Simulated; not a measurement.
# Gd3InN: results and run times by method

The system is a crystal of composition Gd3InN. A run at the HSE06 level (5 atoms, 4×4×4 k mesh) finished in 79 s, on 4 threads of an Arm Neoverse V1, building on an earlier run. Every run below took under five minutes.

Cell: 5 atoms, space group Pm-3m, edges of 4.902 Å, angles of 90°, 23.55 Å³ per atom. Single points with forces, stress and populations, computed with an electronic-structure code. Settings: plane waves to 420 eV with PAW. Each one ran with 4 threads of an Arm Neoverse V1.
- PBE+U (6×6×6 mesh; U = 6 eV on Gd; no spin polarisation): 9.8 s; no gap, pressure 1.0 GPa
- HSE06 (4×4×4 mesh; spin-polarised; started from an earlier run; also fields on a grid): 79 s; no gap, pressure −1.0 GPa, net moment 21.76 μB

No cost ratio is given, since the runs differ in settings.

The HSE06 run was launched with `dft run input.yaml --threads 4 --pin off --max-ram 8192MiB --backend cpu --events-out ev --progress --plain --runs-dir out`.

Each time is the wall time of a single run on a host shared with other jobs, which makes it rough. The times of the program are those of a development build of December 2026. With spin, its times can include a search for a lower state. The results hold for the settings shown, and need not be converged.
